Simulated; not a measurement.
# The cost of calculations on SiPNH5

SiPNH5 (SMILES N[P][SiH3]) has 8 atoms, and is taken here as neutral and with spin multiplicity 2. A run at the r²SCAN-D4/def2-SVP level (75 basis functions) took 6.0 s, on 1 thread of an Intel Xeon at 2.5 GHz (Skylake/Cascade Lake). Every run below took under ten seconds.

Neighbour distances: Si–P 2.22 Å, P–N 1.69 Å, Si–H 1.46 to 1.47 Å, N–H 1.01 Å. Single points, computed with an electronic-structure code. Settings: unrestricted. Each one ran with 1 thread of an Intel Xeon at 2.5 GHz (Skylake/Cascade Lake).
- r²SCAN-D4 (def2-SVP, 75 functions; no search from other starts): 6.0 s; energy −688.24816 hartree
- HF (STO-3G, 28 functions): 0.59 s; energy −679.14467 hartree

No cost ratio is given, since the runs differ in settings.

The r²SCAN-D4/def2-SVP run was launched with `dft run input.yaml --threads 1 --pin off --max-ram 2610MiB --events-out events.jsonl --progress --plain --runs-dir runs`.

Each time is the wall time of a single run on a host shared with other jobs, which makes it rough. The times of the program are those of a development build of December 2026. Unless noted, its times include a search for a lower state from other starts. Results belong to these settings; their convergence is not shown here.
